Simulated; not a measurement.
# AlSi2H6: results and run times by method

AlSi2H6 (SMILES [SiH2+][AlH][SiH3]) has 9 atoms, and is taken here with a charge of +1 and with spin multiplicity 1. A geometry optimisation at the PBE0-D4/def2-TZVP level (147 basis functions) needed 3.1 min, on 2 threads of an Intel Xeon Platinum 8259CL (Cascade Lake). Every run below took under five minutes.

Neighbour distances at the start: Al–Si 2.43 to 2.55 Å, Si–H 1.48 to 1.49 Å, Al–H 1.58 Å. Geometry optimisations, run with an electronic-structure code.

| Method | Basis | Energy (hartree) | Wall time | Hardware |
| --- | --- | --- | --- | --- |
| PBE-D4 | def2-mTZVP (84 functions) | −824.25863 | 33 s | 2 threads, Intel Xeon Platinum 8488C (Sapphire Rapids) |
| PBE0-D4 | def2-TZVP (147 functions) | −824.36635 | 3.1 min | 2 threads, Intel Xeon Platinum 8259CL (Cascade Lake) |

No cost ratio is given, since the runs differ in hardware and settings.

The PBE0-D4/def2-TZVP run was launched with `dft run in.yaml --threads 2 --pin off --events-out ev --progress --plain --max-ram 4352MiB`.

Each time is the wall time of a single run on a shared host, where other jobs can slow it. The times of the program are those of a development build of December 2026. Unless noted, its times include a search for a lower state from other starts. The results hold for the settings shown, and need not be converged.
